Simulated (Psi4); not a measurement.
# How long does CCSD take for SiH4S2?

SiH4S2 has 7 atoms, and is taken here with a charge of −1 and with spin multiplicity 2. A run at the CCSD/def2-SVPD level (110 basis functions) needed 2.3 min in Psi4, on 1 thread of an AMD EPYC 9R45 (Zen 5).

Neighbour distances: Si–S 2.13 to 2.14 Å, S–H 1.34 Å, Si–H 1.48 Å. Single points, computed with Psi4 1.11. Settings: def2-SVPD (110 functions); unrestricted.

| Method | Energy (hartree) | Correlation energy (hartree) | Wall time | Hardware | Notes |
| --- | --- | --- | --- | --- | --- |
| revPBE | −1087.75839 | – | 85 s | 1 thread, Intel Xeon Platinum 8488C (Sapphire Rapids) | also forces |
| r²SCAN | −1087.88481 | – | 2.6 min | 1 thread, Intel Xeon Platinum 8488C (Sapphire Rapids) |  |
| B3LYP | −1088.01543 | – | 1.9 min | 1 thread, Intel Xeon Platinum 8488C (Sapphire Rapids) | also forces |
| PBE0 | −1087.55777 | – | 2.1 min | 1 thread, Intel Xeon Platinum 8488C (Sapphire Rapids) | also forces |
| CCSD | −1086.43291 | −0.46227 | 2.3 min | 1 thread, AMD EPYC 9R45 (Zen 5) | 15 frozen orbitals |

No ratio to revPBE is drawn for the higher levels, since the runs differ in hardware or settings. The highest filled level lies above zero in at least one run, where the extra charge is then held only by the finite basis. The T1 diagnostic reaches 0.088, so coupled cluster is less dependable here than usual. A busy host probably lengthened the run of revPBE.

The CCSD run was launched with `psi4 -n 1 h4s2si.inp h4s2si.out`.

Each time is the wall time of a single run on a host shared with other jobs, which makes it rough. Results belong to these settings; their convergence is not shown here.
